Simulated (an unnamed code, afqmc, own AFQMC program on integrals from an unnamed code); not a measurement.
# ScNH2F: results and run times by method

ScNH2F has 5 atoms, and is taken here as neutral and with spin multiplicity 4, which need not be its ground state. A run at the AFQMC/HF/def2-TZVP level (119 basis functions) finished in afqmc, on one NVIDIA H100 GPU and 2 threads of an AMD EPYC 7R13 (Zen 3), building on an earlier run.

Neighbour distances: Sc–F 1.84 Å, Sc–N 2.39 Å, N–H 1.03 Å. Single points, run with the unnamed code. Settings: unrestricted.

| Method | Basis | Energy (hartree) | Correlation energy (hartree) | Wall time | Hardware | Notes |
| --- | --- | --- | --- | --- | --- | --- |
| PBE | def2-TZVP (119 functions) | −916.14493 | – | 17 s | 1 thread, AMD EPYC 7R13 (Zen 3) |  |
| r²SCAN | def2-TZVP (119 functions) | −916.42796 | – | 38 s | 1 thread, AMD EPYC 7R13 (Zen 3) |  |
| B3LYP | def2-TZVP (119 functions) | −916.55237 | – | 14 s | 1 thread, AMD EPYC 7R13 (Zen 3) |  |
| PBE0 | def2-TZVP (119 functions) | −916.18031 | – | 14 s | 1 thread, AMD EPYC 7R13 (Zen 3) |  |
| ωB97M-V | def2-TZVP (119 functions) | −916.42877 | – | 60 s | 1 thread, AMD EPYC 7R13 (Zen 3) |  |
| B2PLYP | def2-TZVP (119 functions) | −916.19864 | – | 22 s | 1 thread, AMD EPYC 7R13 (Zen 3) | 11 frozen orbitals |
| CCSD(T) | def2-TZVPP (154 functions) | −915.42089 | −0.50848 | 50 s | 1 × NVIDIA H100 + 1 thread, AMD EPYC 7R13 (Zen 3) | 11 frozen orbitals |
| CCSD(T) | def2-QZVPP (267 functions) | −915.48099 | −0.54672 | 91 s | 1 × NVIDIA H100 + 1 thread, AMD EPYC 7R13 (Zen 3) | 11 frozen orbitals |

No ratio to PBE/def2-TZVP is drawn for the higher levels, because of different hardware or settings or searches for a lower state.

The geometry is the same as above. Single point, run with afqmc (an in-house AFQMC program). Settings: def2-TZVP (119 functions); unrestricted; 17 correlated electrons; integrals made beforehand; AFQMC/HF (phaseless, with the HF trial state; statistical error 1.49 millihartree) on one NVIDIA H100 GPU and 2 threads of an AMD EPYC 7R13 (Zen 3). Result: energy −915.40827 hartree.

The AFQMC/HF/def2-TZVP run was launched with `afqmc ham --method phaseless --trial hf --walkers 1200 --populations 20 --least-time 40 --time-step 0.005 --steps-per-block 20 --equilibration-blocks 160 --max-blocks 4000 --target-error 0.0012000000000000001 --factor-cut 1e-05 --start spin_pure --seed 909 --taylor-order 6`.

Times are wall-clock times, each measured once on a shared host, where other jobs can slow it. Other jobs may have used the GPU too. The unnamed code was a development build of December 2026, and later builds may differ in speed. Unless noted, its times include a search for a lower state from other starts. The results hold for the settings shown, and need not be converged.
